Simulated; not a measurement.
# The cost of calculations on C2H12GaNSi

C2H12GaNSi (SMILES [CH3][GaH-]([CH3])[NH2+][SiH3]) has 17 atoms, and is taken here as neutral and with spin multiplicity 3, which need not be its ground state. A run at the r²SCAN0-D3(BJ)/def2-SVP level (152 basis functions) finished in 62 s, on 8 threads of an Intel Xeon at 2.5 GHz.

Neighbour distances include: Ga–N 2.22 Å, Ga–C 1.99 Å, Si–N 1.77 Å, Ga–H 1.59 Å. Single point, computed with an electronic-structure code. Settings: def2-SVP (152 functions); restricted open-shell. r²SCAN0-D3(BJ) took 62 s on 8 threads of an Intel Xeon at 2.5 GHz. Result: energy −2351.72462 hartree.

Another geometry was used too. Neighbour distances include: Ga–N 2.33 Å, Ga–C 1.87 to 2.11 Å, Si–N 1.68 Å, Ga–H 1.53 Å. The geometry need not be a minimum. Single point with forces, run with an electronic-structure code. Settings: 6-31G (91 functions); unrestricted. B3LYP5 took 9.5 s on 8 threads of an Intel Xeon at 2.5 GHz. Result: energy −2351.66931 hartree, dipole 2.40 D.

The r²SCAN0-D3(BJ)/def2-SVP run was launched with `dft run in.yaml --threads 8 --pin off --events-out ev --progress --plain --max-ram 20889MiB`.

Times are wall-clock times, each measured once on a host shared with other jobs, which makes it rough. The program was a development build of December 2026, and later builds may differ in speed. Unless noted, its times include a search for a lower state from other starts. Results belong to these settings; their convergence is not shown here.
